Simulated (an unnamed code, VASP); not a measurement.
HfTeS at 4 levels of theory: results, times and hardware

The system is a crystal of composition HfTeS. A run at the HSE06 level (3 atoms, 6×6×4 k mesh) needed 1.8 min in the unnamed code, on one NVIDIA H100 GPU and 2 threads of an AMD EPYC 7R13 (Zen 3).

Cell: 3 atoms, space group P3m1, edges of 3.815, 3.815 and 6.606 Å, angles of 90°, 90° and 120°, 27.76 Å³ per atom. Single points with forces and stress, computed with the unnamed code. Settings: no spin polarisation.

Method  Basis        k mesh  Gap (eV)  Pressure (GPa)  Largest force (eV/Å)  Wall time  Hardware                                                Notes
PBE     PAW, 420 eV  6×6×4   none      1.1             0.299                 8.8 s      1 thread, Intel Xeon at 2.5 GHz (Skylake/Cascade Lake)
r²SCAN  PAW, 500 eV  8×8×4   0.15      0.4             0.071                 12 s       2 threads, Arm Neoverse V1
HSE06   PAW, 420 eV  6×6×4   0.42      0.6             0.170                 1.8 min    1 × NVIDIA H100 + 2 threads, AMD EPYC 7R13 (Zen 3)      also bands on a path
PBE0    PAW, 420 eV  6×6×4   1.04      0.6             0.189                 48 s       1 × NVIDIA H100 + 2 threads, AMD EPYC 7R13 (Zen 3)

No ratio to PBE is drawn for r²SCAN, HSE06 or PBE0, since the runs differ in hardware and settings. HSE06 gives a gap of 0.42 eV where PBE gives none.

The cell is the same as above. Single points with forces and stress, run with VASP 6.6.1. Settings: no spin polarisation.

Method  Basis                          k mesh   Gap (eV)  Pressure (GPa)  Largest force (eV/Å)  Hardware
PBE     PAW (Hf_pv, S_h, Te), 1400 eV  10×10×5  none      0.8             0.247                 1 MPI rank, Intel Xeon Platinum 8259CL (Cascade Lake)
r²SCAN  PAW (Hf_pv, S, Te), 550 eV     6×6×4    0.15      0.1             0.039                 1 MPI rank, AMD EPYC (Zen 3)
PBE0    PAW (Hf_pv, S, Te), 400 eV     6×6×4    1.06      −0.4            0.211                 1 MPI rank, Intel Xeon Platinum 8259CL (Cascade Lake)

The starting cell is the same as above. Relaxations of cell and atoms, computed with the unnamed code. Settings: no spin polarisation.

Method  Basis        k mesh   Relaxed volume (Å³/atom)  Gap (eV)  Wall time  Hardware
PBE     PAW, 420 eV  12×12×8  30.03                     none      8.6 min    1 thread, Intel Xeon at 2.5 GHz (Skylake/Cascade Lake)
r²SCAN  PAW, 500 eV  8×8×4    27.98                     0.17      62 s       2 threads, Arm Neoverse V1

No ratio is drawn from the two times, since the runs differ in hardware and settings.

The r²SCAN (unnamed code, relaxation) run was launched with:
    dft run input.yaml --threads 2 --pin off --max-ram 5632MiB --backend cpu --events-out ev --progress --plain --runs-dir out

Each time is the wall time of a single run on a host shared with other jobs, which makes it rough. Other jobs may have used the GPU too. The times of the unnamed code are those of a development build of December 2026. Gaps are read on the k mesh, which can miss the band edges. Results belong to these settings; their convergence is not shown here.
